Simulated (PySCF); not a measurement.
Timings for C6H8Se: KT2 and PBE0

C6H8Se (SMILES Cc1c[se]cc1C) has 15 atoms, and is taken here as neutral and with spin multiplicity 1. An NMR calculation at the PBE0/pcSseg-1 level (183 basis functions) took 35 s in PySCF, on 1 thread of an Arm Neoverse V1.

Neighbour distances: C–Se 1.85 Å, C–C 1.36 to 1.49 Å, C–H 1.08 to 1.09 Å. NMR calculations, computed with PySCF 2.14.0 (with in-house routines). Settings: density fitting. Each one ran with 1 thread of an Arm Neoverse V1.

Method  Basis                     Mean C shielding (ppm)  Mean H shielding (ppm)  HOMO–LUMO gap (eV)  Wall time  Notes
KT2     pcseg-1 (151 functions)   102.1                   28.15                   4.44                16 s       continuum solvent, benzene
PBE0    pcSseg-1 (183 functions)  87.2                    28.14                   6.25                35 s       also field gradients and fields on a grid

No cost ratio is given, since the runs differ in settings.

Times are wall-clock times, each measured once on a shared host, where other jobs can slow it. The results hold for the settings shown, and need not be converged.
